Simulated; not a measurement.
Timings for GeAs: PBE, full CI and more

GeAs has 2 atoms, and is taken here with a charge of +1 and with spin multiplicity 3, which need not be its ground state. A run at the full CI/cc-pVDZ level (54 basis functions) finished in 32 s, on one NVIDIA H100 GPU and 2 threads of an AMD EPYC 7R13 (Zen 3). Every run below took under five minutes.

Neighbour distances: Ge–As 2.41 Å. Single points, run with an electronic-structure code.

Method    Basis                      Energy (hartree)  Correlation energy (hartree)  Wall time  Hardware                                            Notes
PBE       cc-pVTZ (86 functions)     −4311.97301       –                             7.0 s      1 thread, Arm Neoverse V1                           unrestricted
B97M-V    cc-pVTZ (86 functions)     −4311.80861       –                             25 s       1 thread, Arm Neoverse V1                           unrestricted
r²SCAN    cc-pVTZ (86 functions)     −4312.59200       –                             17 s       1 thread, Arm Neoverse V1                           unrestricted
HF        cc-pVTZ (86 functions)     −4309.36787       –                             17 s       1 thread, Arm Neoverse V1                           unrestricted
B3LYP     cc-pVTZ (86 functions)     −4312.70826       –                             4.6 s      1 thread, Arm Neoverse V1                           unrestricted
PBE0      cc-pVTZ (86 functions)     −4312.08422       –                             4.7 s      1 thread, Arm Neoverse V1                           unrestricted
ωB97M-V   cc-pVTZ (86 functions)     −4312.38474       –                             50 s       1 thread, Arm Neoverse V1                           unrestricted
B2PLYP    cc-pVTZ (86 functions)     −4311.79870       –                             8.0 s      1 thread, Arm Neoverse V1                           28 frozen orbitals; unrestricted
MP2       def2-mTZVP (72 functions)  −4309.39918       −0.12666                      4.5 s      1 thread, Arm Neoverse V1                           28 frozen orbitals; restricted open-shell; no search from other starts; also forces
RPA@PBE   cc-pVTZ (86 functions)     −4309.63424       −0.30835                      13 s       1 thread, Arm Neoverse V1                           28 frozen orbitals; unrestricted
CCSD(T)   cc-pVTZ (86 functions)     −4309.55021       −0.18233                      84 s       1 thread, Arm Neoverse V1                           28 frozen orbitals; unrestricted
CCSDT(Q)  cc-pVTZ (86 functions)     −4309.55234       −0.18447                      2.0 min    1 thread, Arm Neoverse V1                           28 frozen orbitals; unrestricted
CCSDTQ    cc-pVDZ (54 functions)     −4309.37735       −0.15346                      23 s       1 × NVIDIA H100 + 2 threads, AMD EPYC 7R13 (Zen 3)  28 frozen orbitals; unrestricted
full CI   cc-pVDZ (54 functions)     −4309.37716       –                             32 s       1 × NVIDIA H100 + 2 threads, AMD EPYC 7R13 (Zen 3)  28 frozen orbitals; restricted open-shell

No ratio to PBE/cc-pVTZ is drawn for the higher levels, because of different hardware or settings or searches for a lower state. CCSDT(Q)/cc-pVTZ lies 2.13 millihartree below CCSD(T)/cc-pVTZ.

Another geometry was used too. Neighbour distances: Ge–As 2.53 Å. Single points, computed with an electronic-structure code.

Method          Basis                   Energy (hartree)  Wall time  Hardware                   Notes
PBE             cc-pVTZ (86 functions)  −4311.97196       7.0 s      1 thread, Arm Neoverse V1  unrestricted
SC-NEVPT2(2,4)  cc-pVDZ (54 functions)  −4309.34129       3.3 s      1 thread, Arm Neoverse V2  frozen core; restricted open-shell; no search from other starts; also forces

No cost ratio is given, since the runs differ in hardware and settings.

The full CI/cc-pVDZ run was launched with:
    dft run in.yaml --threads 2 --pin off --events-out ev --progress --plain --max-ram 24576MiB --backend cuda --devices 0, --max-vram 18GiB

Times are wall-clock times, each measured once on a host shared with other jobs, which makes it rough. Other jobs may have used the GPU too. The program was a development build of December 2026, and later builds may differ in speed. Unless noted, its times include a search for a lower state from other starts. The results hold for the settings shown, and need not be converged.
